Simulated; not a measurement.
What PBE and PBE0 cost for C2H5BSi

C2H5BSi has 9 atoms, and is taken here as neutral and with spin multiplicity 1. A geometry optimisation at the PBE0-D4/def2-TZVP level (160 basis functions) finished in 1.9 min, on 2 threads of an Arm Neoverse V1. Every run below took under five minutes.

Neighbour distances at the start include: Si–C 1.86 Å, B–Si 1.93 Å, B–C 1.36 Å, Si–H 1.52 Å. Geometry optimisation, run with an electronic-structure code. Settings: def2-TZVP (160 functions). PBE0-D4 took 1.9 min on 2 threads of an Arm Neoverse V1. Result: energy −393.21813 hartree, dipole 3.73 D.

Neighbour distances at the start include: Si–C 2.01 Å, B–Si 1.83 Å, B–C 1.21 Å, Si–H 1.49 Å. Geometry optimisation, run with an electronic-structure code. Settings: def2-SVP (85 functions). PBE-D4 took 20 s on 2 threads of an Arm Neoverse V1. Result: energy −392.87397 hartree, dipole 2.63 D.

The PBE0-D4/def2-TZVP run was launched with:
    dft run in.yaml --threads 2 --pin off --events-out ev --progress --plain --max-ram 4352MiB

Each time is the wall time of a single run on a host shared with other jobs, which makes it rough. The times of the program are those of a development build of December 2026. Unless noted, its times include a search for a lower state from other starts. Results belong to these settings; their convergence is not shown here.
